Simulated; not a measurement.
# La3ScN4: results and run times by method

The system is a crystal of composition La3ScN4. A run at the HSE06 level (8 atoms, 4×4×2 k mesh) finished in 80 s, on 4 threads of an AMD EPYC 9R45 (Zen 5). Every run below took under five minutes.

Cell: 8 atoms, space group Pm, edges of 5.698, 3.972 and 6.995 Å, angles of 90°, 89.8° and 90°, 19.79 Å³ per atom. Single points with forces, stress and bands on a path, run with an electronic-structure code. Settings: no spin polarisation. Hardware for each run: 4 threads of an AMD EPYC 9R45 (Zen 5).

| Method | Basis | k mesh | Gap (eV) | Pressure (GPa) | Largest force (eV/Å) | Wall time |
| --- | --- | --- | --- | --- | --- | --- |
| PBE | PAW, 420 eV | 4×6×4 | 1.25 | 0.6 | 0.071 | 5.4 s |
| r²SCAN | PAW, 500 eV | 4×6×4 | 1.58 | 0.0 | 0.004 | 6.6 s |
| HSE06 | PAW, 420 eV | 4×4×2 | 2.23 | −0.9 | 0.132 | 80 s |
| PBE0 | PAW, 420 eV | 4×4×2 | 2.94 | −0.8 | 0.142 | 82 s |

No ratio to PBE is drawn for r²SCAN, HSE06 or PBE0, since the runs differ in settings.

Starting cell: 8 atoms, space group Pm, edges of 5.764, 3.972 and 6.970 Å, angles of 90°, 89.8° and 90°, 19.95 Å³ per atom. Relaxation of cell and atoms, computed with an electronic-structure code. Settings: plane waves to 500 eV with PAW; a 4×6×4 k mesh; no spin polarisation. r²SCAN took 30 s on 4 threads of an AMD EPYC 9R45 (Zen 5). Result: relaxed volume 19.79 Å³/atom, gap 1.58 eV.

The HSE06 run was launched with `dft run input.yaml --threads 4 --pin off --max-ram 6451MiB --backend cpu --events-out ev --progress --plain --runs-dir out`.

Times are wall-clock times, each measured once on a host shared with other jobs, which makes it rough. The times of the program are those of a development build of December 2026. Gaps are read on the k mesh, which can miss the band edges. Results belong to these settings; their convergence is not shown here.
